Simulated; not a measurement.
# C2H9B2Ga at 3 levels of theory: results, times and hardware

C2H9B2Ga (SMILES B[CH2][GaH][CH2]B) has 14 atoms, and is taken here as neutral and with spin multiplicity 1. A run at the CCSD(T)/def2-SVP level (133 basis functions) needed 12 s, on 2 threads of an Intel Xeon 6975P-C (Granite Rapids).

Neighbour distances include: Ga–C 2.02 Å, B–C 1.53 Å, Ga–H 1.57 Å, C–H 1.10 Å. Single points, computed with an electronic-structure code. Hardware for each run: 2 threads of an Intel Xeon 6975P-C (Granite Rapids).

| Method | Basis | Energy (hartree) | Correlation energy (hartree) | Wall time | Notes |
| --- | --- | --- | --- | --- | --- |
| MP2 | def2-TZVPP (298 functions) | −2054.40198 | −0.79011 | 8.4 s | 13 frozen orbitals |
| CCSD(T) | def2-SVP (133 functions) | −2053.97161 | −0.75011 | 12 s | 13 frozen orbitals |

No ratio is drawn from the two times, since the runs differ in settings.

Another geometry was used too. Neighbour distances include: Ga–C 2.08 Å, B–C 1.53 Å, Ga–H 1.62 Å, C–H 1.10 Å. Single point, run with an electronic-structure code. Settings: def2-SVP (133 functions); no search from other starts. r²SCAN-D4 took 2.1 s on 2 threads of an Intel Xeon 6975P-C (Granite Rapids). Result: energy −2055.69366 hartree, HOMO–LUMO gap 4.44 eV.

The CCSD(T)/def2-SVP run was launched with `dft run input.yaml --threads 2 --pin off --max-ram 5220MiB --events-out events.jsonl --progress --plain --runs-dir runs`.

Times are wall-clock times, each measured once on a host shared with other jobs, which makes it rough. The program was a development build of December 2026, and later builds may differ in speed. Unless noted, its times include a search for a lower state from other starts. Results belong to these settings; their convergence is not shown here.
